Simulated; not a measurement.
# AlSiH2O2 at 2 levels of theory: results, times and hardware

AlSiH2O2 (SMILES O=[Si][O][AlH2]) has 6 atoms, and is taken here as neutral and with spin multiplicity 2. A run at the r²SCAN-D4/def2-SVP level (74 basis functions) took 7.2 s, on 1 thread of an AMD EPYC (Zen 3). Every run below took under ten seconds.

Neighbour distances: Si–O 1.51 to 1.62 Å, Al–O 1.68 Å, Al–H 1.53 Å. Single points, computed with an electronic-structure code. Settings: unrestricted. Each one ran with 1 thread of an AMD EPYC (Zen 3).

| Method | Basis | Energy (hartree) | Wall time | Notes |
| --- | --- | --- | --- | --- |
| r²SCAN-D4 | def2-SVP (74 functions) | −683.20148 | 7.2 s | no search from other starts |
| HF | STO-3G (30 functions) | −673.43493 | 3.6 s |  |

No cost ratio is given, since the runs differ in settings. A busy host probably lengthened the run of HF/STO-3G.

The r²SCAN-D4/def2-SVP run was launched with `dft run input.yaml --threads 1 --pin off --max-ram 2610MiB --events-out events.jsonl --progress --plain --runs-dir runs`.

Each time is the wall time of a single run on a host shared with other jobs, which makes it rough. The times of the program are those of a development build of December 2026. Unless noted, its times include a search for a lower state from other starts. Results belong to these settings; their convergence is not shown here.
